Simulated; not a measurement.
# What PBE and PBE-QIDH cost for C9H14F6NSb

C9H14F6NSb has 31 atoms, and is taken here with a charge of −1 and with spin multiplicity 2. A run at the PBE-QIDH/def2-TZVP level (630 basis functions) finished in 11 s, on one NVIDIA H100 GPU and 2 threads of an AMD EPYC 7R13 (Zen 3), building on an earlier run. Every run below took under a minute.

Neighbour distances: Sb–F 1.93 to 1.99 Å, C–N 1.36 to 1.49 Å, C–C 1.39 to 1.53 Å, C–H 1.10 to 1.11 Å. No bond of normal length joins C9H14N and SbF6, which come within 1.89 Å. Single points, run with an electronic-structure code. Settings: def2-TZVP (630 functions); unrestricted; no search from other starts; density fitting; core potential. Hardware for each run: one NVIDIA H100 GPU and 2 threads of an AMD EPYC 7R13 (Zen 3).
- PBE-D4 (started from an earlier run): 7.0 s; energy −1245.01549 hartree
- PBE0-D4: 8.5 s; energy −1245.04341 hartree
- PBE-QIDH (20 frozen orbitals; started from an earlier run): 11 s; energy −1244.66733 hartree

No ratio to PBE-D4 is drawn for PBE0-D4 or PBE-QIDH, because of different settings or a start from an earlier run. The highest filled level lies above zero in at least one run, where the extra charge is then held only by the finite basis.

The PBE-QIDH run was launched with `dft run in.yaml --threads 2 --pin off --events-out ev --progress --plain --max-ram 32768MiB --backend cuda --devices 0, --max-vram 18GiB`.

Times are wall-clock times, each measured once on a host shared with other jobs, which makes it rough. Other jobs may have used the GPU too. The times of the program are those of a development build of December 2026. Results belong to these settings; their convergence is not shown here.
